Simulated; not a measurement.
# The cost of calculations on WN2

WN2 has 3 atoms, and is taken here with a charge of +1 and with spin multiplicity 8, which need not be its ground state. A run at the CCSDT(Q)/def2-SVP level (60 basis functions) took 4.2 min, on one NVIDIA H100 GPU and 2 threads of an AMD EPYC 7R13 (Zen 3). Every run below took under five minutes.

Neighbour distances: W–N 1.85 Å. Single points, run with an electronic-structure code. Settings: def2-SVP (60 functions); unrestricted; core potential.

| Method | Energy (hartree) | Correlation energy (hartree) | Wall time | Hardware | Notes |
| --- | --- | --- | --- | --- | --- |
| PBE | −175.76734 | – | 11 s | 1 thread, AMD EPYC 7R13 (Zen 3) |  |
| B97M-V | −175.81702 | – | 31 s | 1 thread, AMD EPYC 7R13 (Zen 3) |  |
| r²SCAN | −175.83320 | – | 17 s | 1 thread, AMD EPYC 7R13 (Zen 3) |  |
| HF | −174.69029 | – | 7.5 s | 1 thread, AMD EPYC 7R13 (Zen 3) |  |
| B3LYP | −175.85898 | – | 7.0 s | 1 thread, AMD EPYC 7R13 (Zen 3) |  |
| PBE0 | −175.70240 | – | 6.5 s | 1 thread, AMD EPYC 7R13 (Zen 3) |  |
| ωB97M-V | −175.69419 | – | 60 s | 1 thread, AMD EPYC 7R13 (Zen 3) |  |
| B2PLYP | −175.52649 | – | 23 s | 1 thread, AMD EPYC 7R13 (Zen 3) | 6 frozen orbitals |
| RPA@PBE | −175.22026 | −0.63362 | 14 s | 1 thread, AMD EPYC 7R13 (Zen 3) | 6 frozen orbitals |
| CCSD(T) | −175.05438 | −0.36408 | 45 s | 1 thread, AMD EPYC 7R13 (Zen 3) | 6 frozen orbitals |
| CCSDT(Q) | −175.06115 | −0.37085 | 4.2 min | 1 × NVIDIA H100 + 2 threads, AMD EPYC 7R13 (Zen 3) | 6 frozen orbitals |

No ratio to PBE is drawn for the higher levels, because of different hardware or searches for a lower state. ⟨S²⟩ of the unrestricted determinant reaches 16.56, against 15.75 for a pure spin state. CCSDT(Q) lies 6.77 millihartree below CCSD(T). The T1 diagnostic reaches 0.073, so coupled cluster is less dependable here than usual.

The CCSDT(Q) run was launched with `dft run in.yaml --threads 2 --pin off --events-out ev --progress --plain --max-ram 24576MiB --backend cuda --devices 0, --max-vram 18GiB`.

Times are wall-clock times, each measured once on a host shared with other jobs, which makes it rough. Other jobs may have used the GPU too. The times of the program are those of a development build of December 2026. Unless noted, its times include a search for a lower state from other starts. The results hold for the settings shown, and need not be converged.
